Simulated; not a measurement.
# The cost of calculations on GaSi2NH3

GaSi2NH3 (SMILES [SiH2][N]1[SiH][Ga]1) has 7 atoms, and is taken here as neutral and with spin multiplicity 2. A run at the r²SCAN-D4/def2-SVP level (97 basis functions) finished in 4.2 s, on 2 threads of an Intel Xeon Platinum 8259CL (Cascade Lake). Every run below took under a minute.

Neighbour distances: Ga–Si 2.50 Å, Ga–N 2.11 Å, Si–N 1.66 to 1.78 Å, Si–H 1.45 to 1.50 Å. Single points, run with an electronic-structure code. Settings: unrestricted. Each one ran with 2 threads of an Intel Xeon Platinum 8259CL (Cascade Lake).
- r²SCAN-D4 (def2-SVP, 97 functions; no search from other starts): 4.2 s; energy −2559.79121 hartree
- HF (STO-3G, 44 functions): 19 s; energy −2527.60163 hartree

No ratio is drawn from the two times, since the runs differ in settings. ⟨S²⟩ of the unrestricted determinant reaches 2.33, against 0.75 for a pure spin state.

The r²SCAN-D4/def2-SVP run was launched with `dft run input.yaml --threads 2 --pin off --max-ram 4350MiB --events-out events.jsonl --progress --plain --runs-dir runs`.

Times are wall-clock times, each measured once on a shared host, where other jobs can slow it. The times of the program are those of a development build of December 2026. Unless noted, its times include a search for a lower state from other starts. The results hold for the settings shown, and need not be converged.
